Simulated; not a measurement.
# BSi16H24 at 3 levels of theory: results, times and hardware

BSi16H24 has 41 atoms, and is taken here with a charge of +1 and with spin multiplicity 1. A run at the B3LYP-D4/def2-TZVP level (767 basis functions) finished in 13 s, on one NVIDIA H100 GPU and 2 threads of an AMD EPYC 7R13 (Zen 3), building on an earlier run. Every run below took under a minute.

Neighbour distances: Si–Si 2.35 to 2.39 Å, B–Si 2.00 to 2.06 Å, Si–H 1.51 Å. Single points, run with an electronic-structure code. Settings: def2-TZVP (767 functions); no search from other starts; density fitting. Each run used one NVIDIA H100 GPU and 2 threads of an AMD EPYC 7R13 (Zen 3).
- PBE-D4 (started from an earlier run): 8.0 s; energy −4668.82040 hartree, HOMO–LUMO gap 0.62 eV
- B3LYP-D4 (started from an earlier run): 13 s; energy −4671.58814 hartree, HOMO–LUMO gap 1.43 eV
- PBE0-D4: 11 s; energy −4669.26945 hartree, HOMO–LUMO gap 1.67 eV

No ratio to PBE-D4 is drawn for B3LYP-D4 or PBE0-D4, because of different settings or a start from an earlier run.

The B3LYP-D4 run was launched with `dft run in.yaml --threads 2 --pin off --events-out ev --progress --plain --max-ram 32768MiB --backend cuda --devices 0, --max-vram 18GiB`.

Times are wall-clock times, each measured once on a shared host, where other jobs can slow it. Other jobs may have used the GPU too. The times of the program are those of a development build of December 2026. Results belong to these settings; their convergence is not shown here.
